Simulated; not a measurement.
# The cost of calculations on SiPH6Br

SiPH6Br has 9 atoms, and is taken here as neutral and with spin multiplicity 1. A run at the CCSD(T)/def2-TZVPP level (216 basis functions) finished in 36 s, on 4 threads of a virtual AMD Turin. Every run below took under a minute.

Neighbour distances: Si–P 2.26 Å, Br–H 1.45 Å, P–H 1.42 Å, Si–H 1.48 Å. No bond of normal length joins SiPH5 and HBr, which come within 2.39 Å. The geometry need not be a minimum. Single points, run with an electronic-structure code. Hardware for each run: 4 threads of a virtual AMD Turin.

| Method | Basis | Energy (hartree) | Correlation energy (hartree) | HOMO–LUMO gap (eV) | Wall time | Notes |
| --- | --- | --- | --- | --- | --- | --- |
| LDA | def2-TZVPP (216 functions) | −3202.57747 | – | – | 0.86 s |  |
| PBE-D4 | def2-TZVPP (216 functions) | −3207.92108 | – | – | 1.1 s |  |
| B97M-V | def2-TZVPP (216 functions) | −3208.00023 | – | – | 4.1 s |  |
| r²SCAN-D4 | def2-TZVPP (216 functions) | −3208.55278 | – | – | 1.9 s |  |
| HF | STO-3G (42 functions) | −3170.65208 | – | – | 0.20 s |  |
| B3LYP-D4 | def2-TZVPP (216 functions) | −3208.71326 | – | – | 1.3 s |  |
| PBE0-D4 | def2-TZVPP (216 functions) | −3208.07406 | – | 7.78 | 1.7 s |  |
| ωB97M-V | def2-TZVPP (216 functions) | −3208.41181 | – | – | 4.1 s |  |
| B2PLYP | def2-TZVPP (216 functions) | −3207.98659 | – | – | 2.9 s | 19 frozen orbitals |
| MP2 | def2-QZVPP (409 functions) | −3206.59525 | −0.92728 | – | 9.0 s | 19 frozen orbitals |
| RPA@PBE | def2-TZVPP (216 functions) | −3206.57348 | −1.02267 | – | 1.8 s | 19 frozen orbitals |
| CCSD(T) | def2-TZVPP (216 functions) | −3206.26267 | −0.66343 | – | 36 s | 19 frozen orbitals |

At the same numerical settings on the same kind of machine, B2PLYP/def2-TZVPP took about 2.7 times as long as PBE-D4/def2-TZVPP, RPA@PBE/def2-TZVPP about 1.7 times and CCSD(T)/def2-TZVPP about 34 times. No ratio to PBE-D4/def2-TZVPP is drawn for MP2/def2-QZVPP, since the runs differ in settings.

The CCSD(T)/def2-TZVPP run was launched with `dft run in.yaml --threads 4 --pin off --events-out ev --progress --plain --max-ram 9574MiB`.

Each time is the wall time of a single run on a host shared with other jobs, which makes it rough. The times of the program are those of a development build of December 2026. Unless noted, its times include a search for a lower state from other starts. The results hold for the settings shown, and need not be converged.
